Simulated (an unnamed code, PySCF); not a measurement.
# How long does CCSD(T) take for C3H11ClSi2?

C3H11ClSi2 (SMILES CC(C)[SiH]([SiH3])Cl) has 17 atoms, and is taken here as neutral and with spin multiplicity 1. A run at the CCSD(T)/def2-SVP level (151 basis functions) needed 40 s in the unnamed code, on 2 threads of an Intel Xeon at 2.7 GHz.

Neighbour distances include: Si–Cl 2.10 Å, Si–Si 2.35 Å, Si–C 1.90 Å, C–C 1.53 to 1.54 Å. Single points, run with the unnamed code. Each run used 2 threads of an Intel Xeon at 2.7 GHz.

| Method | Basis | Energy (hartree) | Correlation energy (hartree) | Wall time | Notes |
| --- | --- | --- | --- | --- | --- |
| MP2 | def2-TZVPP (373 functions) | −1158.47960 | −0.97312 | 22 s | 18 frozen orbitals |
| CCSD(T) | def2-SVP (151 functions) | −1157.89984 | −0.88461 | 40 s | 18 frozen orbitals |

No ratio is drawn from the two times, since the runs differ in settings.

Another geometry was used too. Neighbour distances include: Si–Cl 2.04 Å, Si–Si 2.32 Å, Si–C 1.92 Å, C–C 1.53 Å. NMR calculation with field gradients, run with PySCF 2.14.0 (with in-house routines). Settings: pcSseg-1 (178 functions); density fitting; PBE0. Result: mean C shielding 166.4 ppm, mean H shielding 29.55 ppm, HOMO–LUMO gap 7.43 eV.

Neighbour distances include: Si–Cl 2.04 Å, Si–Si 2.32 Å, Si–C 1.92 Å, C–C 1.53 Å. Single point, run with the unnamed code. Settings: def2-SVP (151 functions); no search from other starts. r²SCAN-D4 took 2.8 s on 2 threads of an Intel Xeon at 2.7 GHz. Result: energy −1159.60235 hartree.

The CCSD(T)/def2-SVP run was launched with `dft run input.yaml --threads 2 --pin off --max-ram 5220MiB --events-out events.jsonl --progress --plain --runs-dir runs`.

Times are wall-clock times, each measured once on a shared host, where other jobs can slow it. The unnamed code was a development build of December 2026, and later builds may differ in speed. Unless noted, its times include a search for a lower state from other starts. Results belong to these settings; their convergence is not shown here.
